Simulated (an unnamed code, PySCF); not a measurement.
Timings for C2H5F2NSi: PBE, MP2 and more

C2H5F2NSi (SMILES FC(F)C=N[SiH3]) has 11 atoms, and is taken here as neutral and with spin multiplicity 1. A run at the MP2/def2-TZVPP level (267 basis functions) finished in the unnamed code, on 2 threads of an AMD EPYC 7R43 (Zen 3).

Neighbour distances include: Si–N 1.76 Å, C–F 1.35 Å, C–N 1.26 Å, C–C 1.51 Å. NMR calculations, computed with PySCF 2.14.0 (with in-house routines). Settings: pcSseg-2 (293 functions); density fitting. Each one ran with 1 thread of an Arm Neoverse V1.

Method   Mean C shielding (ppm)  Mean H shielding (ppm)  HOMO–LUMO gap (eV)  Wall time
OPBE     35.4                    25.34                   3.75                51 s
PBE      25.3                    25.27                   3.70                47 s
B3LYP    26.7                    25.65                   5.78                42 s
PBE0     32.0                    25.47                   6.23                38 s
ωB97X-D  31.6                    25.63                   10.00               52 s

With matching settings and hardware, PBE0 took about 0.81 times as long as PBE. A ratio under one can come from fewer iterations or a quieter host.

Another geometry was used too. Neighbour distances include: Si–N 1.76 Å, C–F 1.36 Å, C–N 1.26 Å, C–C 1.51 Å. Single points, computed with the unnamed code. Each one ran with 2 threads of an AMD EPYC 7R43 (Zen 3).

Method   Basis                       Energy (hartree)  Correlation energy (hartree)  Notes
MP2      def2-TZVPP (267 functions)  −622.18702        −1.13580                      10 frozen orbitals
CCSD(T)  def2-SVP (113 functions)    −621.50080        −0.95910                      10 frozen orbitals

Another geometry was used too. Neighbour distances include: Si–N 1.74 Å, C–F 1.36 Å, C–N 1.24 Å, C–C 1.51 Å. Single point, computed with the unnamed code. Settings: def2-SVP (113 functions); no search from other starts. r²SCAN-D4 result: energy −622.58822 hartree.

The MP2/def2-TZVPP run was launched with:
    dft run input.yaml --threads 2 --pin off --max-ram 4350MiB --events-out events.jsonl --progress --plain --runs-dir runs

Each time is the wall time of a single run on a host shared with other jobs, which makes it rough. The results hold for the settings shown, and need not be converged.
